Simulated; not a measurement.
# CH7NSiZn at 11 levels of theory: results, times and hardware

CH7NSiZn (SMILES [CH3][Zn][SiH2]N) has 11 atoms, and is taken here as neutral and with spin multiplicity 1. A run at the CCSD(T)/def2-TZVPP level (266 basis functions) took 3.0 min, on 4 threads of an Arm Neoverse V2. Every run below took under five minutes.

Neighbour distances include: Zn–Si 2.39 Å, Zn–C 1.95 Å, Si–N 1.74 Å, Si–H 1.49 to 1.50 Å. Single points, computed with an electronic-structure code. Each one ran with 4 threads of an Arm Neoverse V2.

| Method | Basis | Energy (hartree) | Correlation energy (hartree) | HOMO–LUMO gap (eV) | Dipole (D) | Wall time | Notes |
| --- | --- | --- | --- | --- | --- | --- | --- |
| BLYP-D4 | def2-TZVPP (266 functions) | −2166.07552 | – | 3.81 | – | 2.0 s |  |
| revPBE-D4 | def2-TZVPP (266 functions) | −2165.83685 | – | 3.91 | – | 2.0 s |  |
| B97M-V | def2-TZVPP (266 functions) | −2165.58645 | – | 4.22 | – | 9.5 s |  |
| r²SCAN-D4 | def2-TZVPP (266 functions) | −2165.92853 | – | 4.37 | 1.10 | 5.5 s | also forces |
| BHLYP-D4 | def2-TZVPP (266 functions) | −2165.93088 | – | 7.36 | – | 3.5 s |  |
| HSE06-D4 | def2-TZVPP (266 functions) | −2165.52900 | – | 4.97 | – | 3.6 s |  |
| PBE0-D4 | def2-TZVPP (266 functions) | −2165.54354 | – | 5.72 | – | 3.4 s |  |
| PBE-QIDH | def2-TZVPP (266 functions) | −2165.19226 | – | – | – | 6.0 s | 16 frozen orbitals |
| MP2 | def2-QZVPP (494 functions) | −2164.35479 | −1.11051 | – | – | 21 s | 16 frozen orbitals |
| RPA@PBE | def2-TZVPP (266 functions) | −2164.66687 | −1.55011 | – | – | 5.5 s | 16 frozen orbitals |
| CCSD(T) | def2-TZVPP (266 functions) | −2164.25526 | −1.06614 | – | – | 3.0 min | 16 frozen orbitals |

On like hardware and at like settings, PBE-QIDH/def2-TZVPP took about 3.0 times as long as BLYP-D4/def2-TZVPP, RPA@PBE/def2-TZVPP about 2.8 times and CCSD(T)/def2-TZVPP about 91 times. No ratio to BLYP-D4/def2-TZVPP is drawn for r²SCAN-D4/def2-TZVPP or MP2/def2-QZVPP, since the runs differ in settings.

The CCSD(T)/def2-TZVPP run was launched with `dft run in.yaml --threads 4 --pin off --events-out ev --progress --plain --max-ram 10444MiB`.

Times are wall-clock times, each measured once on a host shared with other jobs, which makes it rough. The times of the program are those of a development build of December 2026. Unless noted, its times include a search for a lower state from other starts. The results hold for the settings shown, and need not be converged.
